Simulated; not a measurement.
# How long does PBE0 take for CH10AlNSi2?

CH10AlNSi2 (SMILES [CH3][AlH][N]([SiH3])[SiH3]) has 15 atoms, and is taken here as neutral and with spin multiplicity 3, which need not be its ground state. A run at the PBE0/def2-SVPD level (192 basis functions) finished in 28 s, on 4 threads of an Arm Neoverse V1. Every run below took under a minute.

Neighbour distances include: Si–N 1.75 Å, Al–N 1.81 Å, Al–C 1.95 Å, Si–H 1.49 to 1.50 Å. Single point, computed with an electronic-structure code. Settings: def2-SVPD (192 functions); unrestricted. PBE0 took 28 s on 4 threads of an Arm Neoverse V1. Result: energy −919.35589 hartree.

Another geometry was used too. Neighbour distances include: Si–N 1.74 Å, Al–N 1.82 Å, Al–C 1.99 Å, Si–H 1.46 to 1.47 Å. Single point, run with an electronic-structure code. Settings: def2-SVP (132 functions); unrestricted; no search from other starts. r²SCAN-D4 took 3.9 s on 4 threads of an Arm Neoverse V1. Result: energy −919.71795 hartree.

The PBE0/def2-SVPD run was launched with `dft run input.yaml --threads 4 --pin off --max-ram 7830MiB --events-out events.jsonl --progress --plain --runs-dir runs`.

Times are wall-clock times, each measured once on a host shared with other jobs, which makes it rough. The program was a development build of December 2026, and later builds may differ in speed. Unless noted, its times include a search for a lower state from other starts. Results belong to these settings; their convergence is not shown here.
